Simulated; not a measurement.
# What r²SCAN and CCSD(T) cost for C3H4BBrN2

C3H4BBrN2 (SMILES Bc1cc(Br)n[nH]1) has 11 atoms, and is taken here as neutral and with spin multiplicity 1. A run at the CCSD(T)/def2-SVP level (136 basis functions) took 77 s, on 2 threads of an Intel Xeon at 2.5 GHz (Skylake/Cascade Lake).

Neighbour distances include: C–Br 1.87 Å, N–N 1.32 Å, C–N 1.34 to 1.38 Å, C–C 1.40 to 1.41 Å. Single points, computed with an electronic-structure code. Hardware for each run: 2 threads of an Intel Xeon at 2.5 GHz (Skylake/Cascade Lake).

| Method | Basis | Energy (hartree) | Correlation energy (hartree) | Wall time | Notes |
| --- | --- | --- | --- | --- | --- |
| MP2 | def2-TZVPP (290 functions) | −2823.22948 | −1.25311 | 33 s | 15 frozen orbitals |
| CCSD(T) | def2-SVP (136 functions) | −2822.48027 | −1.10087 | 77 s | 15 frozen orbitals |

No cost ratio is given, since the runs differ in settings.

Another geometry was used too. Neighbour distances include: C–Br 1.87 Å, N–N 1.32 Å, C–N 1.33 to 1.36 Å, C–C 1.40 Å. Single point, computed with an electronic-structure code. Settings: def2-SVP (136 functions); no search from other starts. r²SCAN-D4 took 5.1 s on 2 threads of an Intel Xeon at 2.5 GHz (Skylake/Cascade Lake). Result: energy −2824.55169 hartree, HOMO–LUMO gap 3.52 eV.

The CCSD(T)/def2-SVP run was launched with `dft run input.yaml --threads 2 --pin off --max-ram 5220MiB --events-out events.jsonl --progress --plain --runs-dir runs`.

Times are wall-clock times, each measured once on a host shared with other jobs, which makes it rough. The program was a development build of December 2026, and later builds may differ in speed. Unless noted, its times include a search for a lower state from other starts. Results belong to these settings; their convergence is not shown here.
